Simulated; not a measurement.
Timings for SbH2: PBE, full CI and more

SbH2 has 3 atoms, and is taken here with a charge of +1 and with spin multiplicity 1. A run at the full CI/def2-TZVP level (62 basis functions) finished in 9.0 s, on one NVIDIA H100 GPU and 2 threads of an AMD EPYC 7R13 (Zen 3). Every run below took under a minute.

Neighbour distances: Sb–H 1.71 Å. The geometry need not be a minimum. Single points, computed with an electronic-structure code. Settings: core potential.

Method         Basis                       Energy (hartree)  Correlation energy (hartree)  Wall time  Hardware                         Notes
BLYP           def2-SVP (36 functions)     −241.04088        –                             1.8 s      1 thread, Intel Xeon at 2.5 GHz  unrestricted
PBE            def2-SVP (36 functions)     −241.07823        –                             2.4 s      1 thread, Intel Xeon at 2.5 GHz  unrestricted
r²SCAN         def2-SVP (36 functions)     −241.17438        –                             6.0 s      1 thread, Intel Xeon at 2.5 GHz  unrestricted
HF             def2-SVP (36 functions)     −240.09190        –                             3.8 s      1 thread, Intel Xeon at 2.5 GHz  unrestricted
B3LYP          def2-SVP (36 functions)     −241.17387        –                             3.0 s      1 thread, Intel Xeon at 2.5 GHz  unrestricted
PBE0           def2-SVP (36 functions)     −241.09064        –                             4.5 s      1 thread, Intel Xeon at 2.5 GHz  unrestricted
ωB97M-V        def2-SVP (36 functions)     −241.04140        –                             14 s       1 thread, Intel Xeon at 2.5 GHz  unrestricted
PBE-QIDH       def2-SVP (36 functions)     −240.79831        –                             6.5 s      1 thread, Intel Xeon at 2.5 GHz  9 frozen orbitals; unrestricted
MP2            def2-SVP (36 functions)     −240.16855        −0.07666                      0.78 s     1 thread, Arm Neoverse V1        9 frozen orbitals; unrestricted; also forces
RPA@PBE        def2-SVP (36 functions)     −240.25369        −0.17630                      3.6 s      1 thread, Intel Xeon at 2.5 GHz  9 frozen orbitals; unrestricted
MRCISD+Q(2,2)  def2-SVP (36 functions)     −240.19916        –                             0.90 s     1 thread, Arm Neoverse V2        frozen core
CCSD(T)        def2-SVP (36 functions)     −240.19731        −0.10558                      1.8 s      1 thread, Intel Xeon at 2.5 GHz  9 frozen orbitals
CCSD(T)        def2-QZVPP (142 functions)  −240.23715        −0.13390                      6.5 s      1 thread, Arm Neoverse V1        9 frozen orbitals
BCCD(T)        def2-SVP (36 functions)     −240.23319        −0.14130                      13 s       1 thread, Intel Xeon at 2.5 GHz  no frozen orbitals; unrestricted
CCSDT(Q)       def2-SVP (36 functions)     −240.19785        −0.10612                      11 s       1 thread, Intel Xeon at 2.5 GHz  9 frozen orbitals; unrestricted; no search from other starts
CCSDTQ         def2-SVP (36 functions)     −240.19787        −0.10614                      21 s       1 thread, Intel Xeon at 2.5 GHz  9 frozen orbitals
full CI        def2-SVP (36 functions)     −240.19787        –                             18 s       1 thread, Intel Xeon at 2.5 GHz  9 frozen orbitals

At the same numerical settings on the same kind of machine, full CI/def2-SVP took about 0.83 times as long as CCSDTQ/def2-SVP. A ratio under one can come from fewer iterations or a quieter host. CCSDTQ/def2-SVP lies 0.56 millihartree below CCSD(T)/def2-SVP. A busy host probably lengthened several of these runs.

Another geometry was used too. Neighbour distances: Sb–H 1.69 Å. Single points, computed with an electronic-structure code. Settings: core potential.

Method   Basis                      Energy (hartree)  Correlation energy (hartree)  Wall time  Hardware                                            Notes
PBE      def2-TZVPP (78 functions)  −241.06892        –                             6.0 s      1 thread, Arm Neoverse V2                           unrestricted
CCSDTQ   def2-TZVP (62 functions)   −240.20562        −0.12364                      4.7 s      1 × NVIDIA H100 + 2 threads, AMD EPYC 7R13 (Zen 3)  9 frozen orbitals
full CI  def2-TZVP (62 functions)   −240.20562        –                             9.0 s      1 × NVIDIA H100 + 2 threads, AMD EPYC 7R13 (Zen 3)  9 frozen orbitals

No ratio to PBE/def2-TZVPP is drawn for CCSDTQ/def2-TZVP or full CI/def2-TZVP, since the runs differ in hardware and settings.

The full CI/def2-TZVP run was launched with:
    dft run in.yaml --threads 2 --pin off --events-out ev --progress --plain --max-ram 34560MiB --backend cuda --devices 0, --max-vram 37GiB

Each time is the wall time of a single run on a shared host, where other jobs can slow it. Other jobs may have used the GPU too. The program was a development build of December 2026, and later builds may differ in speed. Unless noted, its times include a search for a lower state from other starts. Results belong to these settings; their convergence is not shown here.
